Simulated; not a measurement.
# Timings for Zr2H4O6: PBE, PBE0 and more

Zr2H4O6 has 12 atoms, and is taken here with a charge of +1 and with spin multiplicity 2. A run at the PBE0-D4/def2-TZVP level (290 basis functions) needed 35 s, on 4 threads of an Arm Neoverse V1.

Neighbour distances include: Zr–Zr 3.26 Å, Zr–O 1.76 to 2.57 Å, O–O 1.51 Å, Zr–H 1.90 Å. Single points, computed with an electronic-structure code. Settings: def2-TZVP (290 functions); unrestricted; no search from other starts; core potential. Each one ran with 4 threads of an Arm Neoverse V1.
- BLYP-D4 (started from an earlier run): 25 s; energy −547.97210 hartree
- PBE-D4 (started from an earlier run): 15 s; energy −547.62612 hartree
- PBE0-D4: 35 s; energy −547.51790 hartree

No ratio to PBE-D4 is drawn for PBE0-D4, since the runs differ in settings.

The PBE0-D4 run was launched with `dft run in.yaml --threads 4 --pin off --events-out ev --progress --plain --max-ram 4787MiB`.

Times are wall-clock times, each measured once on a shared host, where other jobs can slow it. The times of the program are those of a development build of December 2026. The results hold for the settings shown, and need not be converged.
